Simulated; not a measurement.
# How long does CCSD(T) take for C2H7Al2?

C2H7Al2 has 11 atoms, and is taken here with a charge of +1 and with spin multiplicity 1. A run at the CCSD(T)/def2-SVP level (99 basis functions) took 2.6 s, on 2 threads of an Arm Neoverse V2.

Neighbour distances: Al–Al 2.67 Å, Al–C 1.91 to 1.94 Å, Al–H 1.56 to 1.83 Å, C–H 1.10 Å. Single points, run with an electronic-structure code. Each run used 2 threads of an Arm Neoverse V2.
- PBE0 (def2-TZVPD, 223 functions; also forces): 5.7 s; energy −564.73612 hartree, HOMO–LUMO gap 5.50 eV
- MP2 (def2-TZVPP, 244 functions; 12 frozen orbitals): 3.3 s; energy −563.94577 hartree, correlation energy −0.49234 hartree
- CCSD(T) (def2-SVP, 99 functions; 12 frozen orbitals): 2.6 s; energy −563.66231 hartree, correlation energy −0.46578 hartree

No ratio to PBE0/def2-TZVPD is drawn for MP2/def2-TZVPP or CCSD(T)/def2-SVP, since the runs differ in settings.

The CCSD(T)/def2-SVP run was launched with `dft run input.yaml --threads 2 --pin off --max-ram 4350MiB --events-out events.jsonl --progress --plain --runs-dir runs`.

Times are wall-clock times, each measured once on a host shared with other jobs, which makes it rough. The program was a development build of December 2026, and later builds may differ in speed. Unless noted, its times include a search for a lower state from other starts. The results hold for the settings shown, and need not be converged.
